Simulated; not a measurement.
# What PBE and CCSD(T) cost for AlSiH2ClF

AlSiH2ClF (SMILES [F][Al]([SiH2-])[Cl]) has 6 atoms, and is taken here with a charge of −1 and with spin multiplicity 1. A run at the CCSD(T)/def2-TZVPPD level (221 basis functions) finished in 68 s, on 2 threads of an Arm Neoverse V2.

Neighbour distances: Al–Cl 2.19 Å, Al–Si 2.39 Å, Al–F 1.68 Å, Si–H 1.53 Å. Single points, run with an electronic-structure code. Settings: def2-TZVPPD (221 functions). Each one ran with 2 threads of an Arm Neoverse V2.

| Method | Energy (hartree) | Correlation energy (hartree) | HOMO–LUMO gap (eV) | Wall time | Notes |
| --- | --- | --- | --- | --- | --- |
| PBE-D4 | −1092.87398 | – | – | 2.5 s |  |
| r²SCAN-D4 | −1093.31324 | – | – | 5.5 s |  |
| B3LYP-D4 | −1093.50694 | – | – | 3.8 s |  |
| PBE0-D4 | −1092.95692 | – | 4.26 | 3.6 s |  |
| ωB97M-V | −1093.34978 | – | – | 11 s |  |
| CCSD(T) | −1091.91738 | −0.72451 | – | 68 s | 16 frozen orbitals |

At the same numerical settings on the same kind of machine, r²SCAN-D4 took about 2.2 times as long as PBE-D4, ωB97M-V about 4.3 times and CCSD(T) about 28 times.

The CCSD(T) run was launched with `dft run in.yaml --threads 2 --pin off --events-out ev --progress --plain --max-ram 4352MiB`.

Times are wall-clock times, each measured once on a host shared with other jobs, which makes it rough. The times of the program are those of a development build of December 2026. Unless noted, its times include a search for a lower state from other starts. Results belong to these settings; their convergence is not shown here.
